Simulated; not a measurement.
# Timings for C2H4Si2: PBE, CCSD(T) and more

C2H4Si2 has 8 atoms, and is taken here as neutral and with spin multiplicity 1. A run at the CCSD(T)/def2-TZVPP level (202 basis functions) needed 57 s, on 2 threads of an Arm Neoverse V2. Every run below took under a minute.

Neighbour distances: Si–Si 2.34 Å, Si–C 1.83 to 2.01 Å, C–C 1.26 Å, Si–H 1.48 Å. Single points, computed with an electronic-structure code. Settings: def2-TZVPP (202 functions). Each one ran with 2 threads of an Arm Neoverse V2.

| Method | Energy (hartree) | Correlation energy (hartree) | HOMO–LUMO gap (eV) | Wall time | Notes |
| --- | --- | --- | --- | --- | --- |
| PBE-D4 | −657.12748 | – | – | 2.7 s |  |
| r²SCAN-D4 | −657.42650 | – | – | 6.0 s |  |
| B3LYP-D4 | −657.57729 | – | – | 3.4 s |  |
| PBE0-D4 | −657.18715 | – | 6.08 | 3.5 s |  |
| ωB97M-V | −657.44900 | – | – | 12 s |  |
| CCSD(T) | −656.45565 | −0.60188 | – | 57 s | 12 frozen orbitals |

At the same numerical settings on the same kind of machine, r²SCAN-D4 took about 2.2 times as long as PBE-D4, ωB97M-V about 4.4 times and CCSD(T) about 21 times.

The CCSD(T) run was launched with `dft run in.yaml --threads 2 --pin off --events-out ev --progress --plain --max-ram 4352MiB`.

Times are wall-clock times, each measured once on a host shared with other jobs, which makes it rough. The program was a development build of December 2026, and later builds may differ in speed. Unless noted, its times include a search for a lower state from other starts. Results belong to these settings; their convergence is not shown here.
